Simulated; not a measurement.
# How long does CCSD(T) take for Si2NCl?

Si2NCl has 4 atoms, and is taken here as neutral and with spin multiplicity 1. A run at the CCSD(T)/def2-TZVPP level (157 basis functions) finished in 35 s, on 1 thread of an Arm Neoverse V1. Every run below took under a minute.

Neighbour distances: Si–Cl 2.12 Å, Si–N 1.59 to 1.72 Å. Single points, computed with an electronic-structure code. Hardware for each run: 1 thread of an Arm Neoverse V1.

| Method | Basis | Energy (hartree) | Correlation energy (hartree) | HOMO–LUMO gap (eV) | Dipole (D) | Wall time | Notes |
| --- | --- | --- | --- | --- | --- | --- | --- |
| PBE0 | def2-TZVPD (169 functions) | −1093.56677 | – | 4.05 | 3.54 | 6.9 s | also forces |
| CCSD(T) | def2-TZVPP (157 functions) | −1092.54284 | −0.63640 | – | – | 35 s | 16 frozen orbitals |

No cost ratio is given, since the runs differ in settings.

Another geometry was used too. Neighbour distances: Si–Cl 2.15 Å, Si–N 1.61 to 1.70 Å. Single point, computed with an electronic-structure code. Settings: def2-SVP (68 functions); no search from other starts. r²SCAN-D4 took 2.0 s on 1 thread of an Arm Neoverse V1. Result: energy −1093.48096 hartree.

The CCSD(T)/def2-TZVPP run was launched with `dft run input.yaml --threads 1 --pin off --max-ram 2610MiB --events-out events.jsonl --progress --plain --runs-dir runs`.

Times are wall-clock times, each measured once on a host shared with other jobs, which makes it rough. The program was a development build of December 2026, and later builds may differ in speed. Unless noted, its times include a search for a lower state from other starts. Results belong to these settings; their convergence is not shown here.
